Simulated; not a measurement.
# The cost of calculations on Rb2Cl2

Rb2Cl2 has 4 atoms, and is taken here as neutral and with spin multiplicity 5, which need not be its ground state. A run at the RPA@PBE/def2-TZVP level (140 basis functions) needed 9.0 s, on 4 threads of an Arm Neoverse V1, building on an earlier run. Every run below took under a minute.

No bond of normal length joins Rb, Rb, Cl and Cl, which come within 4.46 Å. Single points, run with an electronic-structure code. Settings: unrestricted; no search from other starts. Each run used 4 threads of an Arm Neoverse V1.

| Method | Basis | Energy (hartree) | Correlation energy (hartree) | Wall time | Notes |
| --- | --- | --- | --- | --- | --- |
| BLYP-D4 | def2-TZVP (140 functions) | −968.42470 | – | 9.0 s | core potential; started from an earlier run |
| PBE-D4 | def2-TZVP (140 functions) | −968.09559 | – | 8.5 s | core potential; started from an earlier run |
| B97M-V | def2-TZVP (140 functions) | −968.26270 | – | 48 s | core potential; started from an earlier run |
| r²SCAN-D4 | def2-TZVP (140 functions) | −968.43037 | – | 26 s | core potential; started from an earlier run |
| HF | STO-3G (62 functions) | −6724.29318 | – | 1.3 s |  |
| LC-ωPBE | def2-TZVP (140 functions) | −968.26329 | – | 11 s | core potential; started from an earlier run |
| PBE0-D4 | def2-TZVP (140 functions) | −968.17040 | – | 11 s | core potential; started from an earlier run |
| ωB97X-V | def2-TZVP (140 functions) | −968.30109 | – | 49 s | core potential; started from an earlier run |
| B2PLYP | def2-TZVP (140 functions) | −968.04187 | – | 12 s | 10 frozen orbitals; core potential; started from an earlier run |
| RPA@PBE | def2-TZVP (140 functions) | −967.35030 | −0.82415 | 9.0 s | 10 frozen orbitals; core potential; started from an earlier run |

No ratio to PBE-D4/def2-TZVP is drawn for the higher levels, because of a start from an earlier run.

The RPA@PBE/def2-TZVP run was launched with `dft run in.yaml --threads 4 --pin off --events-out ev --progress --plain --max-ram 3916MiB`.

Times are wall-clock times, each measured once on a shared host, where other jobs can slow it. The program was a development build of December 2026, and later builds may differ in speed. The results hold for the settings shown, and need not be converged.
